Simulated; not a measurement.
The cost of calculations on MgSiPH4F

MgSiPH4F has 8 atoms, and is taken here as neutral and with spin multiplicity 1. A run at the r²SCAN-D4/def2-SVP level (88 basis functions) finished in 1.8 s, on 2 threads of an Arm Neoverse V1. Every run below took under ten seconds.

Neighbour distances include: Si–P 2.09 Å, Si–F 1.65 Å, Mg–F 2.35 Å, P–H 1.40 Å. Single points, run with an electronic-structure code. Each one ran with 2 threads of an Arm Neoverse V1.

Method     Basis                    Energy (hartree)  Wall time  Notes
r²SCAN-D4  def2-SVP (88 functions)  −932.67574        1.8 s      no search from other starts
HF         STO-3G (36 functions)    −919.87446        0.14 s

No ratio is drawn from the two times, since the runs differ in settings.

The r²SCAN-D4/def2-SVP run was launched with:
    dft run input.yaml --threads 2 --pin off --max-ram 4350MiB --events-out events.jsonl --progress --plain --runs-dir runs

Times are wall-clock times, each measured once on a host shared with other jobs, which makes it rough. The program was a development build of December 2026, and later builds may differ in speed. Unless noted, its times include a search for a lower state from other starts. Results belong to these settings; their convergence is not shown here.
